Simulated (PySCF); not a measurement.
# The cost of calculations on C5H8BF2NO

C5H8BF2NO (SMILES BN1C=C(OC(F)F)CC1) has 18 atoms, and is taken here as neutral and with spin multiplicity 1. An NMR calculation at the PBE0/6-31++G** level (228 basis functions) finished in 32 s in PySCF, on 1 thread of an Arm Neoverse V2. Every run below took under a minute.

Neighbour distances include: C–F 1.34 to 1.36 Å, C–O 1.35 to 1.38 Å, C–N 1.39 to 1.47 Å, B–N 1.39 Å. NMR calculations, computed with PySCF 2.14.0 (with in-house routines). Settings: density fitting. Each run used 1 thread of an Arm Neoverse V2.

| Method | Basis | Mean C shielding (ppm) | Mean H shielding (ppm) | HOMO–LUMO gap (eV) | Wall time |
| --- | --- | --- | --- | --- | --- |
| CAM-B3LYP | pcSseg-1 (210 functions) | 86.8 | 27.20 | 8.26 | 38 s |
| PBE0 | 6-31++G** (228 functions) | 106.7 | 27.16 | 5.78 | 32 s |

No cost ratio is given, since the runs differ in settings.

Each time is the wall time of a single run on a host shared with other jobs, which makes it rough. Results belong to these settings; their convergence is not shown here.
